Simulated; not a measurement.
# How long does r²SCAN take for LaFeSi?

The system is a periodic cell of composition LaFeSi. A run at the r²SCAN level (24 atoms, 3×3×3 k mesh) finished in 30 s, on 8 threads of an Intel Xeon Platinum 8488C (Sapphire Rapids).

Cell: 24 atoms, space group P4/nmm, edges of 8.186, 8.186 and 9.236 Å, angles of 116.3°, 116.3° and 90°, 20.09 Å³ per atom. Single point with forces and stress, run with an electronic-structure code. Settings: plane waves to 420 eV with PAW; a 3×3×3 k mesh; no spin polarisation. PBE took 4.0 s on 8 threads of an Arm Neoverse V2. Result: no gap, pressure 0.1 GPa, largest force 0.036 eV/Å.

Another cell: 24 atoms, space group P4/nmm, edges of 8.241, 8.241 and 9.427 Å, angles of 115.9°, 115.9° and 90°, 20.97 Å³ per atom. Single point with forces, stress, populations and fields on a grid, computed with an electronic-structure code. Settings: plane waves to 500 eV with PAW; a 3×3×3 k mesh; spin-polarised. r²SCAN took 30 s on 8 threads of an Intel Xeon Platinum 8488C (Sapphire Rapids). Result: no gap, pressure 0.0 GPa, largest force 0.090 eV/Å, net moment 22.58 μB.

The r²SCAN run was launched with `dft run input.yaml --threads 8 --pin off --max-ram 14336MiB --backend cpu --events-out ev --progress --plain --runs-dir out`.

Times are wall-clock times, each measured once on a shared host, where other jobs can slow it. The times of the program are those of a development build of December 2026. Some runs may not have reached the lowest state. Results belong to these settings; their convergence is not shown here.
